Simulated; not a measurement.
# The cost of calculations on GaBH5S

GaBH5S has 8 atoms, and is taken here with a charge of +1 and with spin multiplicity 1. A run at the CCSD(T)/def2-TZVPP level (191 basis functions) needed 23 s, on 2 threads of an Intel Xeon 6975P-C (Granite Rapids). Every run below took under a minute.

Neighbour distances include: Ga–S 2.58 Å, Ga–B 2.21 Å, S–H 1.35 Å, B–H 1.20 Å. No bond of normal length joins GaBH3S and H2, which come within 2.23 Å. Single points, computed with an electronic-structure code. Settings: def2-TZVPP (191 functions). Each one ran with 2 threads of an Intel Xeon 6975P-C (Granite Rapids).

| Method | Energy (hartree) | Correlation energy (hartree) | HOMO–LUMO gap (eV) | Wall time | Notes |
| --- | --- | --- | --- | --- | --- |
| PBE-D4 | −2350.02479 | – | – | 1.1 s |  |
| r²SCAN-D4 | −2350.46924 | – | – | 2.1 s |  |
| B3LYP-D4 | −2350.62502 | – | – | 1.8 s |  |
| PBE0-D4 | −2350.09890 | – | 3.46 | 1.6 s |  |
| ωB97M-V | −2350.37292 | – | – | 4.9 s |  |
| CCSD(T) | −2348.59779 | −0.57202 | – | 23 s | 15 frozen orbitals |

On like hardware and at like settings, r²SCAN-D4 took about 1.9 times as long as PBE-D4, ωB97M-V about 4.3 times and CCSD(T) about 20 times.

The CCSD(T) run was launched with `dft run in.yaml --threads 2 --pin off --events-out ev --progress --plain --max-ram 4352MiB`.

Times are wall-clock times, each measured once on a host shared with other jobs, which makes it rough. The program was a development build of December 2026, and later builds may differ in speed. Unless noted, its times include a search for a lower state from other starts. Results belong to these settings; their convergence is not shown here.
